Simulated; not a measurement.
# CH4F3InO: results and run times by method

CH4F3InO (SMILES C[OH+][In-]([F])([F])[F]) has 10 atoms, and is taken here as neutral and with spin multiplicity 3, which need not be its ground state. A run at the PBE0/def2-SVPD level (176 basis functions) needed 1.8 min, on 2 threads of an Intel Xeon Platinum 8259CL (Cascade Lake). Every run below took under five minutes.

Neighbour distances include: In–F 1.94 to 1.97 Å, In–O 2.25 Å, C–O 1.43 Å, O–H 0.97 Å. Single point, computed with an electronic-structure code. Settings: def2-SVPD (176 functions); unrestricted; core potential. PBE0 took 1.8 min on 2 threads of an Intel Xeon Platinum 8259CL (Cascade Lake). Result: energy −604.56442 hartree.

Another geometry was used too. Neighbour distances include: In–F 1.96 to 1.97 Å, In–O 2.31 Å, C–O 1.43 Å, O–H 0.97 Å. Single point, computed with an electronic-structure code. Settings: def2-SVP (116 functions); unrestricted; no search from other starts; core potential. r²SCAN-D4 took 11 s on 2 threads of an Intel Xeon Platinum 8259CL (Cascade Lake). Result: energy −604.84401 hartree.

The PBE0/def2-SVPD run was launched with `dft run input.yaml --threads 2 --pin off --max-ram 5220MiB --events-out events.jsonl --progress --plain --runs-dir runs`.

Each time is the wall time of a single run on a shared host, where other jobs can slow it. The program was a development build of December 2026, and later builds may differ in speed. Unless noted, its times include a search for a lower state from other starts. The results hold for the settings shown, and need not be converged.
